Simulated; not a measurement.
# The cost of calculations on Hg2TeCl2

Hg2TeCl2 has 5 atoms, and is taken here as neutral and with spin multiplicity 1. A run at the CCSD(T)/def2-SVP level (126 basis functions) needed 19 s, on 4 threads of an Intel Xeon 6975P-C (Granite Rapids), building on an earlier run. Every run below took under a minute.

Neighbour distances: Hg–Hg 2.63 Å, Hg–Te 2.70 Å, Hg–Cl 2.36 Å, Te–Cl 2.41 Å. Single points, run with an electronic-structure code. Settings: no search from other starts; core potential; started from an earlier run. Each run used 4 threads of an Intel Xeon 6975P-C (Granite Rapids).
- PBE-D4 (def2-TZVP, 210 functions; also forces): 1.6 s; energy −1495.25177 hartree, HOMO–LUMO gap 1.79 eV, dipole 3.28 D
- r²SCAN-D4 (def2-TZVP, 210 functions): 2.6 s; energy −1495.73151 hartree, HOMO–LUMO gap 2.11 eV
- HF (def2-TZVP, 210 functions): 2.5 s; energy −1491.18604 hartree, HOMO–LUMO gap 8.72 eV
- PBE0-D4 (def2-TZVP, 210 functions): 2.8 s; energy −1495.25866 hartree, HOMO–LUMO gap 3.63 eV
- ωB97M-V (def2-TZVP, 210 functions): 6.5 s; energy −1495.30549 hartree, HOMO–LUMO gap 7.52 eV
- CCSD(T) (def2-SVP, 126 functions; 14 frozen orbitals): 19 s; energy −1491.95133 hartree, correlation energy −1.12024 hartree

No ratio to PBE-D4/def2-TZVP is drawn for the higher levels, since the runs differ in settings.

The CCSD(T)/def2-SVP run was launched with `dft run in.yaml --threads 4 --pin off --events-out ev --progress --plain --max-ram 8704MiB`.

Each time is the wall time of a single run on a host shared with other jobs, which makes it rough. The program was a development build of December 2026, and later builds may differ in speed. Results belong to these settings; their convergence is not shown here.
